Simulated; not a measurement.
# How long does PBE0 take for CH4O2Se?

CH4O2Se (SMILES OC(O)[SeH]) has 8 atoms, and is taken here as neutral and with spin multiplicity 3, which need not be its ground state. A run at the PBE0/def2-TZVPD level (210 basis functions) finished in 17 s, on 2 threads of an Arm Neoverse V1.

Neighbour distances include: C–Se 2.03 Å, C–O 1.38 Å, Se–H 1.48 Å, O–H 0.97 Å. Single point, computed with an electronic-structure code. Settings: def2-TZVPD (210 functions); unrestricted. PBE0 took 17 s on 2 threads of an Arm Neoverse V1. Result: energy −2591.93638 hartree.

Another geometry was used too. Neighbour distances include: C–Se 2.02 Å, C–O 1.37 Å, Se–H 1.47 Å, O–H 0.96 Å. Single point with forces, computed with an electronic-structure code. Settings: aug-pcseg-2 (289 functions); restricted open-shell. LDA took 91 s on 2 threads of an Intel Xeon 6975P-C (Granite Rapids). Result: energy −2587.61995 hartree, dipole 1.14 D.

The PBE0/def2-TZVPD run was launched with `dft run input.yaml --threads 2 --pin off --max-ram 4350MiB --events-out events.jsonl --progress --plain --runs-dir runs`.

Each time is the wall time of a single run on a shared host, where other jobs can slow it. The program was a development build of December 2026, and later builds may differ in speed. Unless noted, its times include a search for a lower state from other starts. The results hold for the settings shown, and need not be converged.
